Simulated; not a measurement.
# Timings for C4H7BS: HF and r²SCAN

C4H7BS (SMILES BC(=C)C=CS) has 13 atoms, and is taken here as neutral and with spin multiplicity 1. A run at the r²SCAN-D4/def2-SVP level (123 basis functions) finished in 5.7 s, on 2 threads of an AMD EPYC (Zen 3). Every run below took under ten seconds.

Neighbour distances include: C–S 1.76 Å, C–C 1.33 to 1.46 Å, B–C 1.55 Å, S–H 1.33 Å. Single points, run with an electronic-structure code. Each one ran with 2 threads of an AMD EPYC (Zen 3).

| Method | Basis | Energy (hartree) | HOMO–LUMO gap (eV) | Wall time | Notes |
| --- | --- | --- | --- | --- | --- |
| r²SCAN-D4 | def2-SVP (123 functions) | −579.20912 | 2.62 | 5.7 s | no search from other starts |
| HF | STO-3G (41 functions) | −571.14755 | – | 0.83 s |  |

No ratio is drawn from the two times, since the runs differ in settings.

The r²SCAN-D4/def2-SVP run was launched with `dft run input.yaml --threads 2 --pin off --max-ram 5220MiB --events-out events.jsonl --progress --plain --runs-dir runs`.

Each time is the wall time of a single run on a shared host, where other jobs can slow it. The times of the program are those of a development build of December 2026. Unless noted, its times include a search for a lower state from other starts. Results belong to these settings; their convergence is not shown here.
